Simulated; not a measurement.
# How long does CCSD(T) take for C6H8S?

C6H8S (SMILES Cc1csc(C)c1) has 15 atoms, and is taken here as neutral and with spin multiplicity 1. A run at the CCSD(T)/def2-SVP level (142 basis functions) took 50 s, on 2 threads of an Arm Neoverse V2. Every run below took under a minute.

Neighbour distances: C–S 1.73 to 1.75 Å, C–C 1.38 to 1.50 Å, C–H 1.10 to 1.11 Å. Single points, computed with an electronic-structure code. Each run used 2 threads of an Arm Neoverse V2.
- MP2 (def2-TZVPP, 340 functions; 11 frozen orbitals): 20 s; energy −630.64341 hartree, correlation energy −1.16516 hartree
- CCSD(T) (def2-SVP, 142 functions; 11 frozen orbitals): 50 s; energy −630.13473 hartree, correlation energy −1.04800 hartree

No ratio is drawn from the two times, since the runs differ in settings.

Another geometry was used too. Neighbour distances: C–S 1.72 to 1.74 Å, C–C 1.36 to 1.49 Å, C–H 1.07 to 1.09 Å. Single point, run with an electronic-structure code. Settings: def2-SVP (142 functions); no search from other starts. r²SCAN-D4 took 3.6 s on 2 threads of an Arm Neoverse V2. Result: energy −631.18202 hartree, HOMO–LUMO gap 4.75 eV.

The CCSD(T)/def2-SVP run was launched with `dft run input.yaml --threads 2 --pin off --max-ram 5220MiB --events-out events.jsonl --progress --plain --runs-dir runs`.

Times are wall-clock times, each measured once on a shared host, where other jobs can slow it. The program was a development build of December 2026, and later builds may differ in speed. Unless noted, its times include a search for a lower state from other starts. The results hold for the settings shown, and need not be converged.
